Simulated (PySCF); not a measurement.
Timings for C7H11BO2: KT2 and PBE0

C7H11BO2 (SMILES OB(O)C1CC2C=CC1C2) has 21 atoms, and is taken here as neutral and with spin multiplicity 1. A run at the PBE0/def2-SVP level (195 basis functions) needed 20 s in PySCF, on 1 thread of an Intel Xeon at 2.6 GHz. Every run below took under a minute.

Neighbour distances include: B–O 1.35 Å, C–C 1.33 to 1.56 Å, B–C 1.62 Å, O–H 0.96 Å. Single point, computed with PySCF 2.14.0 (with in-house routines). Settings: def2-SVP (195 functions); density fitting. PBE0 took 20 s on 1 thread of an Intel Xeon at 2.6 GHz. Result: energy −447.90537 hartree, HOMO–LUMO gap 7.40 eV, dipole 2.73 D.

The geometry is the same as above. NMR calculation, run with PySCF 2.14.0 (with in-house routines). Settings: 6-31G* (162 functions); density fitting. KT2 took 49 s on 1 thread of an Intel Xeon at 2.6 GHz. Result: mean C shielding 131.9 ppm, mean H shielding 29.39 ppm, HOMO–LUMO gap 5.32 eV.

Times are wall-clock times, each measured once on a host shared with other jobs, which makes it rough. The results hold for the settings shown, and need not be converged.
